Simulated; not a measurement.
# How long does r²SCAN take for ZrIn?

The system is a crystal of composition ZrIn. A relaxation of cell and atoms at the r²SCAN level (2 atoms, 9×9×6 k mesh) took 11 s, on 2 threads of an Arm Neoverse V2. Every run below took under five minutes.

Starting cell: 2 atoms, space group P4/mmm, edges of 3.141, 3.141 and 4.454 Å, angles of 90°, 21.97 Å³ per atom. Relaxations of cell and atoms, computed with an electronic-structure code. Settings: no spin polarisation.

| Method | Basis | k mesh | Relaxed volume (Å³/atom) | Gap (eV) | Wall time | Hardware |
| --- | --- | --- | --- | --- | --- | --- |
| PBE | all-electron LAPW | 9×9×6 | 22.21 | none | 66 s | 1 thread, Arm Neoverse V1 |
| PBEsol | all-electron LAPW | 9×9×6 | 21.26 | none | 76 s | 1 thread, Arm Neoverse V1 |
| r²SCAN | PAW, 500 eV | 9×9×6 | 21.93 | none | 11 s | 2 threads, Arm Neoverse V2 |
| r²SCAN | PAW, 500 eV | 18×18×12 | 21.95 | none | 2.8 min | 1 thread, Arm Neoverse V1 |

No ratio to PBE is drawn for r²SCAN (9×9×6 mesh) or r²SCAN (18×18×12 mesh), since the runs differ in hardware or settings.

The r²SCAN (9×9×6 mesh) run was launched with `dft run input.yaml --threads 2 --pin off --max-ram 5632MiB --backend cpu --events-out ev --progress --plain --runs-dir out`.

Each time is the wall time of a single run on a shared host, where other jobs can slow it. The times of the program are those of a development build of December 2026. Results belong to these settings; their convergence is not shown here.
